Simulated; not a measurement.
# Si23AsHO48: results and run times by method

The system is a supercell of composition Si23AsHO48 with a charge of +1 per cell. A run at the HSE06 level (73 atoms, 1×1×1 k mesh) finished in 46 s, on one NVIDIA H100 GPU and 4 threads of an AMD EPYC 7R13 (Zen 3), building on an earlier run. Every run below took under a minute.

Cell: 73 atoms, edges of 10.042, 10.042 and 11.019 Å, angles of 90°, 90° and 120°, 13.18 Å³ per atom. Single points with forces, run with an electronic-structure code. Settings: spin-polarised; total moment held. Hardware for each run: one NVIDIA H100 GPU and 4 threads of an AMD EPYC 7R13 (Zen 3).
- PBE (plane waves to 420 eV with PAW (an earlier set); 2×2×2 shifted mesh; started from an earlier run; also populations, field gradients and analysis of states): 17 s; gap 0.80 eV, largest force 0.036 eV/Å, net moment 1.00 μB
- r²SCAN (plane waves to 500 eV with PAW (an earlier set); 1×1×1 mesh): 4.8 s; gap 1.46 eV, largest force 0.605 eV/Å, net moment 1.00 μB
- HSE06 (plane waves to 420 eV with PAW (an earlier set); 1×1×1 mesh; started from an earlier run; also populations, field gradients and analysis of states): 46 s; gap 2.36 eV, largest force 0.814 eV/Å, net moment 1.00 μB

No ratio to PBE is drawn for r²SCAN or HSE06, since the runs differ in settings.

Times are wall-clock times, each measured once on a host shared with other jobs, which makes it rough. Other jobs may have used the GPU too. The times of the program are those of a development build of December 2026. With spin, its times can include a search for a lower state. Gaps lie between the cell's highest filled and lowest empty level on the k mesh. The 1×1×1 mesh is coarse, and a denser one would cost more. Results belong to these settings; their convergence is not shown here.
